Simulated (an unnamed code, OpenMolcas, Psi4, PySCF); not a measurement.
# GeN2H4: results and run times by method

GeN2H4 (SMILES [NH2][Ge][NH2]) has 7 atoms, and is taken here as neutral and with spin multiplicity 1. A run at the CCSD(T)/def2-SVPD level (110 basis functions) finished in 33 s in the unnamed code, on 1 thread of an Intel Xeon Platinum 8488C (Sapphire Rapids).

Neighbour distances: Ge–N 1.83 Å, N–H 1.01 Å. Single points, computed with the unnamed code. Settings: def2-SVPD (110 functions). Each one ran with 1 thread of an Intel Xeon Platinum 8488C (Sapphire Rapids).

| Method | Energy (hartree) | Correlation energy (hartree) | HOMO–LUMO gap (eV) | Wall time | Notes |
| --- | --- | --- | --- | --- | --- |
| PBE | −2188.16893 | – | 4.24 | 6.0 s |  |
| SVWN5 | −2184.56180 | – | 4.23 | 4.2 s |  |
| r²SCAN | −2188.54368 | – | 4.64 | 9.6 s |  |
| HF | −2186.28646 | – | 11.59 | 4.2 s |  |
| B3LYP | −2188.66515 | – | 5.81 | 7.2 s |  |
| PBE0 | −2188.22399 | – | 6.17 | 7.2 s |  |
| ωB97M-V | −2188.45658 | – | 10.32 | 37 s |  |
| B2PLYP | −2188.13476 | – | – | 11 s | 11 frozen orbitals |
| MP2 | −2186.87666 | −0.59020 | – | 4.8 s | 11 frozen orbitals |
| RPA@PBE | −2187.14535 | −0.89923 | – | 14 s | 11 frozen orbitals |
| CCSD(T) | −2186.91321 | −0.62675 | – | 33 s | 11 frozen orbitals |

On like hardware and at like settings, ωB97M-V took about 6.1 times as long as PBE, B2PLYP about 1.8 times and RPA@PBE about 2.2 times. No ratio to PBE is drawn for MP2 or CCSD(T), since the runs differ in settings. MP2 gives 94 % of the correlation energy of CCSD(T).

The geometry is the same as above. Single points, computed with Psi4 1.11. Settings: def2-SVPD (110 functions).

| Method | Energy (hartree) | Correlation energy (hartree) | HOMO–LUMO gap (eV) | Dipole (D) | Notes |
| --- | --- | --- | --- | --- | --- |
| PBE | −2188.16893 | – | 4.24 | 1.54 |  |
| TPSS | −2188.60333 | – | 4.36 | 1.56 |  |
| HF | −2186.28646 | – | 11.59 | 1.45 |  |
| ωB97X-V | −2188.38579 | – | 10.49 | 1.49 |  |
| DSD-PBEP86 | −2187.57398 | – | – | – | 11 frozen orbitals; density fitting for correlation |
| MP2 | −2186.87666 | −0.59020 | – | – | 11 frozen orbitals |
| MP3 | −2186.88043 | −0.59397 | – | – | 11 frozen orbitals |
| CCSD | −2186.89239 | −0.60593 | – | – | 11 frozen orbitals |

MP2 gives 97 % of the correlation energy of CCSD.

The geometry is the same as above. Single points, run with PySCF 2.14.0.

| Method | Basis | Energy (hartree) | Correlation energy (hartree) | HOMO–LUMO gap (eV) | Dipole (D) | Notes |
| --- | --- | --- | --- | --- | --- | --- |
| PBE | def2-SVPD (110 functions) | −2188.16893 | – | 4.24 | 1.54 |  |
| r²SCAN | def2-SVPD (110 functions) | −2188.54367 | – | 4.64 | 1.61 |  |
| HF | def2-SVPD (110 functions) | −2186.28646 | – | 11.59 | 1.45 | also forces |
| PBE0 | def2-SVPD (110 functions) | −2188.22399 | – | 6.17 | 1.50 |  |
| MP2 | 6-31G (53 functions) | −2186.67675 | −0.42395 | – | – | 11 frozen orbitals; also forces |
| CCSD(T) | def2-SVPD (110 functions) | −2186.91321 | −0.62675 | – | – | 11 frozen orbitals |

The geometry is the same as above. Single points, computed with OpenMolcas 26.06. Settings: def2-SVPD (110 functions). Hardware for each run: 1 thread of an Intel Xeon 6975P-C (Granite Rapids).

| Method | Energy (hartree) | Correlation energy (hartree) | HOMO–LUMO gap (eV) | Dipole (D) | Notes |
| --- | --- | --- | --- | --- | --- |
| PBE | −2188.16893 | – | 4.24 | 1.54 | also forces |
| r²SCAN | −2188.54356 | – | 4.64 | 1.61 | also forces |
| HF | −2186.28646 | – | 11.59 | 1.45 | also forces |
| PBE0 | −2188.22399 | – | 6.17 | 1.50 | also forces |
| B2PLYP | −2188.13476 | – | – | – | 11 frozen orbitals |
| MP2 | −2186.87666 | −0.59020 | – | – | 11 frozen orbitals |
| CCSD(T) | −2186.91321 | −0.62675 | – | – | 11 frozen orbitals; Cholesky decomposition |

The CCSD(T)/def2-SVPD (unnamed code) run was launched with `dft run molecule.yaml --threads 1 --pin off --max-ram 3480MiB --events-out events.jsonl --progress --plain --runs-dir runs`.

Times are wall-clock times, each measured once on a host shared with other jobs, which makes it rough. The unnamed code was a development build of December 2026, and later builds may differ in speed. Unless noted, its times include a search for a lower state from other starts. Results belong to these settings; their convergence is not shown here.
